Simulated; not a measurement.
# The cost of calculations on Na3O2

Na3O2 has 5 atoms, and is taken here with a charge of +1 and with spin multiplicity 3, which need not be its ground state. A run at the PBE0-D4/def2-TZVP level (158 basis functions) finished in 67 s, on 4 threads of an Arm Neoverse V2. Every run below took under five minutes.

Neighbour distances: Na–Na 2.98 Å, Na–O 2.17 Å. Single points, run with an electronic-structure code. Settings: def2-TZVP (158 functions); unrestricted; no search from other starts. Each run used 4 threads of an Arm Neoverse V2.
- PBE-D4 (started from an earlier run): 17 s; energy −636.68187 hartree
- r²SCAN-D4 (started from an earlier run): 36 s; energy −637.02972 hartree
- PBE0-D4: 67 s; energy −636.71800 hartree

No ratio to PBE-D4 is drawn for r²SCAN-D4 or PBE0-D4, because of different settings or a start from an earlier run.

The PBE0-D4 run was launched with `dft run in.yaml --threads 4 --pin off --events-out ev --progress --plain --max-ram 3916MiB`.

Times are wall-clock times, each measured once on a shared host, where other jobs can slow it. The program was a development build of December 2026, and later builds may differ in speed. The results hold for the settings shown, and need not be converged.
